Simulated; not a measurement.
Timings for InSi2H3Cl: MP2 and CCSD(T)

InSi2H3Cl has 7 atoms, and is taken here with a charge of +1 and with spin multiplicity 1. A run at the CCSD(T)/def2-SVP level (95 basis functions) finished in 7.8 s, on 1 thread of an Intel Xeon Platinum 8488C (Sapphire Rapids). Every run below took under a minute.

Neighbour distances: Si–Cl 2.15 Å, Si–Si 2.39 Å, Si–H 1.49 to 1.51 Å. No bond of normal length joins Si2H3Cl and In, which come within 3.06 Å. Single points, computed with an electronic-structure code. Settings: core potential. Each one ran with 1 thread of an Intel Xeon Platinum 8488C (Sapphire Rapids).

Method   Basis                       Energy (hartree)  Correlation energy (hartree)  Wall time  Notes
MP2      def2-TZVPP (218 functions)  −1228.82548       −0.66263                      14 s       19 frozen orbitals
CCSD(T)  def2-SVP (95 functions)     −1228.23208       −0.43238                      7.8 s      19 frozen orbitals

No ratio is drawn from the two times, since the runs differ in settings.

The CCSD(T)/def2-SVP run was launched with:
    dft run input.yaml --threads 1 --pin off --max-ram 2610MiB --events-out events.jsonl --progress --plain --runs-dir runs

Times are wall-clock times, each measured once on a shared host, where other jobs can slow it. The program was a development build of December 2026, and later builds may differ in speed. Unless noted, its times include a search for a lower state from other starts. Results belong to these settings; their convergence is not shown here.
